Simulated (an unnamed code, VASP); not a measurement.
# How long does r²SCANh take for Zn16S15?

The system is a supercell of composition Zn16S15. A run at the r²SCANh level (31 atoms, 1×1×1 k mesh) finished in 34 min in VASP, with 1 MPI rank on an AMD EPYC 7R13 (Zen 3).

Cell: 31 atoms, edges of 9.429 Å, angles of 109.5°, 20.81 Å³ per atom. Single points with forces and stress, computed with VASP 6.6.1. Settings: a 1×1×1 k mesh; no spin polarisation.

| Method | Basis | Gap (eV) | Pressure (GPa) | Largest force (eV/Å) | Wall time | Hardware | Notes |
| --- | --- | --- | --- | --- | --- | --- | --- |
| PBE | PAW (S, Zn), 400 eV | 1.86 | −0.1 | 0.028 | 5.4 min | 1 MPI rank, Intel Xeon Platinum 8481C (Sapphire Rapids) |  |
| r²SCANh | PAW (S, Zn), 440 eV | 2.29 | −2.6 | 0.130 | 34 min | 1 MPI rank, AMD EPYC 7R13 (Zen 3) | PRECFOCK = Fast |

No cost ratio is given, since the runs differ in hardware and settings. The time of r²SCANh includes a first step with PBE, which took 3.7 min.

Cell: 31 atoms, edges of 9.429 Å, angles of 109.5°, 20.81 Å³ per atom. Its atoms' positions may differ from those above. Single points with forces, run with the unnamed code. Settings: a 1×1×1 shifted k mesh; no spin polarisation. Each one ran with 8 threads of an AMD EPYC 7R43 (Zen 3).

| Method | Basis | Gap (eV) | Largest force (eV/Å) |
| --- | --- | --- | --- |
| PBE | PAW (an earlier set), 550 eV | 2.80 | 0.043 |
| r²SCAN | PAW (an earlier set), 500 eV | 3.13 | 0.135 |

Each step of the r²SCANh run was launched with `mpirun -np 1 vasp_gam > vasp.out`.

Each time is the wall time of a single run on a host shared with other jobs, which makes it rough. The unnamed code was a development build of December 2026. Gaps lie between the cell's highest filled and lowest empty level on the k mesh. The 1×1×1 mesh is coarse, and a denser one would cost more. Results belong to these settings; their convergence is not shown here.
